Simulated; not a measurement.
CH7Si2Zn at 2 levels of theory: results, times and hardware

CH7Si2Zn (SMILES [SiH2+]C[SiH2][ZnH]) has 11 atoms, and is taken here with a charge of +1 and with spin multiplicity 1. A run at the r²SCAN-D4/def2-SVP level (116 basis functions) finished in 1.5 s, on 2 threads of an Intel Xeon 6975P-C (Granite Rapids).

Neighbour distances include: Zn–Si 2.43 Å, Si–C 1.84 to 2.03 Å, Zn–H 1.52 Å, Si–H 1.46 to 1.48 Å. Single points, run with an electronic-structure code. Hardware for each run: 2 threads of an Intel Xeon 6975P-C (Granite Rapids).

Method     Basis                     Energy (hartree)  HOMO–LUMO gap (eV)  Wall time  Notes
r²SCAN-D4  def2-SVP (116 functions)  −2399.81426       2.13                1.5 s      no search from other starts
HF         STO-3G (48 functions)     −2369.67082       –                   1.6 s

No cost ratio is given, since the runs differ in settings.

The r²SCAN-D4/def2-SVP run was launched with:
    dft run input.yaml --threads 2 --pin off --max-ram 4350MiB --events-out events.jsonl --progress --plain --runs-dir runs

Times are wall-clock times, each measured once on a host shared with other jobs, which makes it rough. The times of the program are those of a development build of December 2026. Unless noted, its times include a search for a lower state from other starts. Results belong to these settings; their convergence is not shown here.
